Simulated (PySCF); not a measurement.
# The cost of calculations on PmNH6O3

PmNH6O3 has 11 atoms, and is taken here as neutral and with spin multiplicity 1. A run at the r²SCAN level (119 basis functions) finished in 10 s in PySCF, on 2 threads of an Arm Neoverse V2, building on an earlier run.

Neighbour distances: Pm–O 2.13 Å, Pm–N 2.61 Å, O–H 0.96 Å, N–H 1.02 Å. Single points with forces, run with PySCF 2.14.0. Settings: Pm lcecp-1-SVP with ECP50, O def2-SVP, H def2-SVP, N def2-SVP (119 functions); density fitting; 4 f electrons in the core, outside the multiplicity; started from an earlier run. Hardware for each run: 2 threads of an Arm Neoverse V2.

| Method | Energy (hartree) | HOMO–LUMO gap (eV) | Dipole (D) | Wall time |
| --- | --- | --- | --- | --- |
| revPBE | −318.08719 | 4.31 | 4.16 | 7.0 s |
| r²SCAN | −318.00901 | 5.26 | 4.20 | 10 s |

No ratio is drawn from the two times, because of a start from an earlier run.

The r²SCAN run was launched with `OMP_NUM_THREADS=2 python run.py`.

Times are wall-clock times, each measured once on a host shared with other jobs, which makes it rough. The results hold for the settings shown, and need not be converged.
